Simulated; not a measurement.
# The cost of calculations on C3H9Ga

C3H9Ga has 13 atoms, and is taken here as neutral and with spin multiplicity 1. A geometry optimisation at the B3LYP/def2-TZVP level (195 basis functions) took 5.7 min, on 8 threads of an Intel Xeon at 2.5 GHz (Skylake/Cascade Lake). Every run below took under ten minutes.

Neighbour distances at the start: Ga–C 1.98 Å, C–H 1.09 Å. No bond of normal length joins C2H5Ga and CH4, which come within 3.11 Å. Geometry optimisations, computed with an electronic-structure code. Settings: no search from other starts.

| Method | Basis | Energy (hartree) | Dipole (D) | Wall time | Hardware |
| --- | --- | --- | --- | --- | --- |
| B3LYP | def2-TZVP (195 functions) | −2044.62873 | 3.02 | 5.7 min | 8 threads, Intel Xeon at 2.5 GHz (Skylake/Cascade Lake) |
| PBE0 | def2-SVP (119 functions) | −2043.77200 | 3.18 | 63 s | 8 threads, AMD EPYC 7R13 (Zen 3) |

No cost ratio is given, since the runs differ in hardware and settings.

The B3LYP/def2-TZVP run was launched with `dft run input.yaml --threads 8 --pin off --max-ram 16384MiB --backend cpu --events-out ev --progress --plain --runs-dir out`.

Times are wall-clock times, each measured once on a host shared with other jobs, which makes it rough. The program was a development build of December 2026, and later builds may differ in speed. Results belong to these settings; their convergence is not shown here.
